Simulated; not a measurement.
# WH3O4: results and run times by method

WH3O4 has 8 atoms, and is taken here as neutral and with spin multiplicity 2. A run at the CCSD(T)/def2-SVP level (103 basis functions) needed 34 s, on 4 threads of an Intel Xeon Platinum 8259CL (Cascade Lake), building on an earlier run. Every run below took under a minute.

Neighbour distances: W–O 1.72 to 1.91 Å, O–H 0.97 Å. Single points, run with an electronic-structure code. Settings: unrestricted; no search from other starts; core potential; started from an earlier run. Hardware for each run: 4 threads of an Intel Xeon Platinum 8259CL (Cascade Lake).

| Method | Basis | Energy (hartree) | Correlation energy (hartree) | Dipole (D) | Wall time | Notes |
| --- | --- | --- | --- | --- | --- | --- |
| PBE-D4 | def2-TZVP (182 functions) | −369.84254 | – | – | 2.7 s |  |
| r²SCAN-D4 | def2-TZVP (182 functions) | −369.99678 | – | 0.70 | 5.5 s | also forces |
| HF | def2-TZVP (182 functions) | −367.85246 | – | – | 3.0 s |  |
| BHLYP-D4 | def2-TZVP (182 functions) | −369.79481 | – | – | 4.5 s |  |
| LC-ωPBE | def2-TZVP (182 functions) | −369.92394 | – | – | 3.8 s |  |
| PBE0-D4 | def2-TZVP (182 functions) | −369.76051 | – | – | 3.8 s |  |
| MP2 | def2-TZVP (182 functions) | −369.21673 | −1.36427 | – | 3.5 s | 4 frozen orbitals |
| RPA@PBE | def2-TZVP (182 functions) | −369.73513 | −1.98289 | – | 6.0 s | 4 frozen orbitals |
| CCSD(T) | def2-SVP (103 functions) | −368.56443 | −1.11766 | – | 34 s | 4 frozen orbitals |

No ratio to PBE-D4/def2-TZVP is drawn for the higher levels, because of different settings or a start from an earlier run.

The CCSD(T)/def2-SVP run was launched with `dft run in.yaml --threads 4 --pin off --events-out ev --progress --plain --max-ram 4787MiB`.

Times are wall-clock times, each measured once on a host shared with other jobs, which makes it rough. The times of the program are those of a development build of December 2026. Results belong to these settings; their convergence is not shown here.
